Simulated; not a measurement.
Timings for C4H2CoO4P: PBE, CCSD(T) and more

C4H2CoO4P has 12 atoms, and is taken here as neutral and with spin multiplicity 1. A run at the CCSD(T)/def2-SVP level (171 basis functions) took 7.0 s, on one NVIDIA H100 GPU and 2 threads of an AMD EPYC 7R13 (Zen 3), building on an earlier run. Every run below took under a minute.

Neighbour distances: Co–P 2.39 Å, Co–C 1.77 to 1.79 Å, C–O 1.15 Å, P–H 1.43 Å. Single points, run with an electronic-structure code. Settings: no search from other starts.

Method     Basis                      Energy (hartree)  Correlation energy (hartree)  HOMO–LUMO gap (eV)  Dipole (D)  Wall time  Hardware                                            Notes
PBE-D4     def2-TZVP (342 functions)  −2178.13515       –                             3.20                –           7.0 s      1 × NVIDIA H100 + 2 threads, AMD EPYC 7R13 (Zen 3)  started from an earlier run
r²SCAN-D4  def2-TZVP (342 functions)  −2178.71363       –                             3.49                0.47        9.0 s      1 × NVIDIA H100 + 2 threads, AMD EPYC 7R13 (Zen 3)  started from an earlier run; also forces
HF         STO-3G (69 functions)      −2149.14586       –                             9.35                –           1.6 s      2 threads, AMD EPYC 7R13 (Zen 3)
HSE06-D4   def2-TZVP (342 functions)  −2178.03088       –                             4.67                –           8.0 s      1 × NVIDIA H100 + 2 threads, AMD EPYC 7R13 (Zen 3)  started from an earlier run
LC-ωPBE    def2-TZVP (342 functions)  −2178.31733       –                             10.11               –           6.5 s      1 × NVIDIA H100 + 2 threads, AMD EPYC 7R13 (Zen 3)  started from an earlier run
PBE0-D4    def2-TZVP (342 functions)  −2178.06432       –                             5.44                –           7.0 s      1 × NVIDIA H100 + 2 threads, AMD EPYC 7R13 (Zen 3)  started from an earlier run
B2PLYP     6-31G (116 functions)      −2177.38904       –                             –                   –           11 s       2 threads, AMD EPYC 7R13 (Zen 3)                    18 frozen orbitals
MP2        def2-TZVP (342 functions)  −2176.80884       −2.55880                      –                   –           7.5 s      1 × NVIDIA H100 + 2 threads, AMD EPYC 7R13 (Zen 3)  18 frozen orbitals; started from an earlier run
RPA@PBE    def2-TZVP (342 functions)  −2177.61744       −3.59449                      –                   –           9.5 s      1 × NVIDIA H100 + 2 threads, AMD EPYC 7R13 (Zen 3)  18 frozen orbitals; started from an earlier run
CCSD(T)    def2-SVP (171 functions)   −2175.41492       −2.01914                      –                   –           7.0 s      1 × NVIDIA H100 + 2 threads, AMD EPYC 7R13 (Zen 3)  18 frozen orbitals; started from an earlier run

No ratio to PBE-D4/def2-TZVP is drawn for the higher levels, because of different hardware or settings or a start from an earlier run. The T1 diagnostic reaches 0.053, so coupled cluster is less dependable here than usual.

The CCSD(T)/def2-SVP run was launched with:
    dft run in.yaml --threads 2 --pin off --events-out ev --progress --plain --max-ram 32768MiB --backend cuda --devices 0, --max-vram 18GiB

Times are wall-clock times, each measured once on a shared host, where other jobs can slow it. Other jobs may have used the GPU too. The program was a development build of December 2026, and later builds may differ in speed. The results hold for the settings shown, and need not be converged.
